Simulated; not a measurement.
# BSnH3S at 6 levels of theory: results, times and hardware

BSnH3S (SMILES [BH]1[S][SnH2]1) has 6 atoms, and is taken here as neutral and with spin multiplicity 1. A run at the CCSD(T)/def2-TZVPP level (165 basis functions) needed 34 s, on 2 threads of an Arm Neoverse V2.

Neighbour distances include: Sn–S 2.56 Å, B–Sn 2.21 Å, B–S 1.72 Å, Sn–H 1.71 Å. Single points, computed with an electronic-structure code. Settings: def2-TZVPP (165 functions); core potential. Hardware for each run: 2 threads of an Arm Neoverse V2.

| Method | Energy (hartree) | Correlation energy (hartree) | HOMO–LUMO gap (eV) | Wall time | Notes |
| --- | --- | --- | --- | --- | --- |
| PBE-D4 | −638.94825 | – | – | 1.6 s |  |
| r²SCAN-D4 | −639.19913 | – | – | 3.4 s |  |
| B3LYP-D4 | −639.26550 | – | – | 2.4 s |  |
| PBE0-D4 | −638.99387 | – | 5.07 | 2.2 s |  |
| ωB97M-V | −639.06892 | – | – | 7.0 s |  |
| CCSD(T) | −637.97366 | −0.65532 | – | 34 s | 10 frozen orbitals |

At the same numerical settings on the same kind of machine, r²SCAN-D4 took about 2.1 times as long as PBE-D4, ωB97M-V about 4.2 times and CCSD(T) about 21 times.

The CCSD(T) run was launched with `dft run in.yaml --threads 2 --pin off --events-out ev --progress --plain --max-ram 4352MiB`.

Times are wall-clock times, each measured once on a host shared with other jobs, which makes it rough. The program was a development build of December 2026, and later builds may differ in speed. Unless noted, its times include a search for a lower state from other starts. Results belong to these settings; their convergence is not shown here.
